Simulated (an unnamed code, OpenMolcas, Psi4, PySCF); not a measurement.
Timings for NaI: PBE, full CI and more

NaI has 2 atoms, and is taken here with a charge of +1 and with spin multiplicity 2. A run at the full CI/STO-3G level (36 basis functions) needed 31 s in the unnamed code, on 1 thread of an Intel Xeon 6975P-C (Granite Rapids).

Neighbour distances: Na–I 2.71 Å. Single points, computed with the unnamed code. Settings: unrestricted.

Method    Basis                     Energy (hartree)  Correlation energy (hartree)  Wall time  Hardware                                       Notes
PBE       def2-TZVP (82 functions)  −459.64186        –                             23 s       1 thread, Arm Neoverse V1                      core potential
revPBE    def2-TZVP (82 functions)  −459.77438        –                             30 s       1 thread, Arm Neoverse V1                      core potential
r²SCAN    def2-TZVP (82 functions)  −459.86104        –                             49 s       1 thread, Arm Neoverse V1                      core potential
HF        def2-TZVP (82 functions)  −458.33506        –                             5.7 s      1 thread, Arm Neoverse V1                      core potential
B3LYP     def2-TZVP (82 functions)  −459.88204        –                             20 s       1 thread, Arm Neoverse V1                      core potential
PBE0      def2-TZVP (82 functions)  −459.68599        –                             25 s       1 thread, Arm Neoverse V1                      core potential
ωB97M-V   def2-TZVP (82 functions)  −459.74505        –                             1.9 min    1 thread, Arm Neoverse V1                      core potential
PBE-QIDH  def2-TZVP (82 functions)  −459.49843        –                             12 s       1 thread, Arm Neoverse V1                      5 frozen orbitals; core potential
MP2       def2-TZVP (82 functions)  −458.96451        −0.62944                      6.9 s      1 thread, Arm Neoverse V1                      5 frozen orbitals; core potential
RPA@PBE   def2-TZVP (82 functions)  −459.15356        −0.83106                      34 s       1 thread, Arm Neoverse V1                      5 frozen orbitals; core potential
CCSD(T)   def2-TZVP (82 functions)  −458.95722        −0.62216                      32 s       1 thread, Arm Neoverse V1                      5 frozen orbitals; core potential
CCSDT     STO-3G (36 functions)     −7010.52924       −0.04296                      4.5 s      1 thread, Intel Xeon 6975P-C (Granite Rapids)  19 frozen orbitals
CCSDT(Q)  STO-3G (36 functions)     −7010.52910       −0.04282                      9.3 s      1 thread, Intel Xeon 6975P-C (Granite Rapids)  19 frozen orbitals
full CI   STO-3G (36 functions)     −7010.52910       –                             31 s       1 thread, Intel Xeon 6975P-C (Granite Rapids)  19 frozen orbitals

No ratio to PBE/def2-TZVP is drawn for the higher levels, because of different hardware or settings or searches for a lower state. MP2/def2-TZVP gives 101 % of the correlation energy of CCSD(T)/def2-TZVP.

The geometry is the same as above. Single points, computed with Psi4 1.11. Settings: def2-TZVP (82 functions); unrestricted; core potential. Each run used 1 thread of an Intel Xeon at 2.5 GHz (Skylake/Cascade Lake).

Method      Energy (hartree)  Correlation energy (hartree)  Notes
revPBE      −459.77438        –                             also forces
r²SCAN      −459.86077        –                             also forces
HF          −458.33506        –
BHLYP       −459.72471        –                             also forces
DSD-PBEP86  −459.29065        –                             5 frozen orbitals; density fitting for correlation
MP2         −458.96451        −0.62944                      5 frozen orbitals
MP3         −458.93907        −0.60400                      5 frozen orbitals
CCSD        −458.94789        −0.61283                      5 frozen orbitals

MP2 gives 103 % of the correlation energy of CCSD.

The geometry is the same as above. Single points, computed with PySCF 2.14.0. Settings: def2-TZVP (82 functions); unrestricted; core potential. Each run used 1 thread of an Arm Neoverse V1.

Method   Energy (hartree)  Correlation energy (hartree)  Notes
PBE      −459.64186        –
r²SCAN   −459.86105        –
B3LYP    −459.88204        –
B2PLYP   −459.54056        –                             5 frozen orbitals
CCSD(T)  −458.95722        −0.62216                      5 frozen orbitals

The geometry is the same as above. Single points, run with OpenMolcas 26.06. Settings: def2-TZVP (82 functions); core potential.

Method   Energy (hartree)  Hardware                   Notes
PBE      −459.64186        1 thread, Arm Neoverse V1  unrestricted
r²SCAN   −459.86104        1 thread, Arm Neoverse V1  unrestricted
HF       −458.33506        1 thread, Arm Neoverse V1  unrestricted
PBE0     −459.68599        1 thread, Arm Neoverse V1  unrestricted
CCSD(T)  −458.95724        1 thread, Arm Neoverse V2  5 frozen orbitals; restricted open-shell

The full CI/STO-3G run was launched with:
    dft run in.yaml --threads 1 --pin off --max-ram 3480MiB --events-out events.jsonl --progress --plain --runs-dir runs

Each time is the wall time of a single run on a host shared with other jobs, which makes it rough. The times of the unnamed code are those of a development build of December 2026. Unless noted, its times include a search for a lower state from other starts. The results hold for the settings shown, and need not be converged.
